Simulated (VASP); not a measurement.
# Mo3Si at 2 levels of theory: results, times and hardware

The system is a crystal of composition Mo3Si. A run at the r²SCAN level (4 atoms, 12×12×6 k mesh) finished in 6.1 min in VASP, with 1 MPI rank on an Intel Xeon (Emerald Rapids). Every run below took under ten minutes.

Cell: 4 atoms, space group P4/mmm, edges of 3.253, 3.253 and 5.685 Å, angles of 90°, 15.04 Å³ per atom. Single points with forces and stress, run with VASP 6.6.1. Settings: a 12×12×6 k mesh; no spin polarisation.
- PBE (plane waves to 500 eV with PAW (Mo_sv, Si)): 79 s with 1 MPI rank on an AMD EPYC (Zen 5); no gap, pressure 0.4 GPa, largest force 0.000 eV/Å
- r²SCAN (plane waves to 550 eV with PAW (Mo_sv, Si)): 6.1 min with 1 MPI rank on an Intel Xeon (Emerald Rapids); no gap, pressure −2.1 GPa, largest force 0.047 eV/Å

No cost ratio is given, since the runs differ in hardware and settings. The time of r²SCAN includes a first step with PBE, which took 85 s.

Each step of the r²SCAN run was launched with `mpirun -np 1 vasp_std > vasp.out`.

Times are wall-clock times, each measured once on a shared host, where other jobs can slow it. Results belong to these settings; their convergence is not shown here.
